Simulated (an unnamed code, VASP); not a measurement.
# Ge5Si7: results and run times by method

The system is an interface cell of composition Ge5Si7. A run at the HSE06 level (12 atoms, 4×4×1 k mesh) finished in 32 min in VASP, with 1 MPI rank on an Intel Xeon.

Cell: 12 atoms, edges of 4.013, 4.013 and 18.926 Å, angles of 90°, 90° and 120°. Single points with forces and stress, computed with VASP 6.6.1. Settings: plane waves to 410 eV with PAW (Ge_d, Si); no spin polarisation.

| Method | k mesh | Gap (eV) | Largest force (eV/Å) | Wall time | Hardware | Notes |
| --- | --- | --- | --- | --- | --- | --- |
| PBEsol | 6×6×2 | 0.15 | 0.021 | 2.0 min | 1 MPI rank, AMD EPYC (Zen 5) |  |
| HSE06 | 4×4×1 | 0.77 | 0.053 | 32 min | 1 MPI rank, Intel Xeon | PRECFOCK = Fast; also fields on a grid |

No cost ratio is given, since the runs differ in hardware and settings. The time of HSE06 includes a first step with PBE, which took 48 s.

The cell is the same as above. Single points with forces, populations and analysis of states, computed with the unnamed code. Settings: a 4×4×1 k mesh.

| Method | Basis | Gap (eV) | Largest force (eV/Å) | Hardware | Notes |
| --- | --- | --- | --- | --- | --- |
| HSE06 | PAW, 420 eV | 0.77 | 0.045 | 7 threads, Arm Neoverse V2 | no spin polarisation |
| HSE06+SOC | fully relativistic PAW, 420 eV | 0.73 | 0.045 | 1 × NVIDIA H100 + 2 threads, AMD EPYC 7R13 (Zen 3) | noncollinear spin |

Each step of the HSE06 (VASP) run was launched with `mpirun -np 1 vasp_std > vasp.out`.

Times are wall-clock times, each measured once on a host shared with other jobs, which makes it rough. The unnamed code was a development build of December 2026. Gaps lie between the cell's highest filled and lowest empty level on the k mesh. The results hold for the settings shown, and need not be converged.
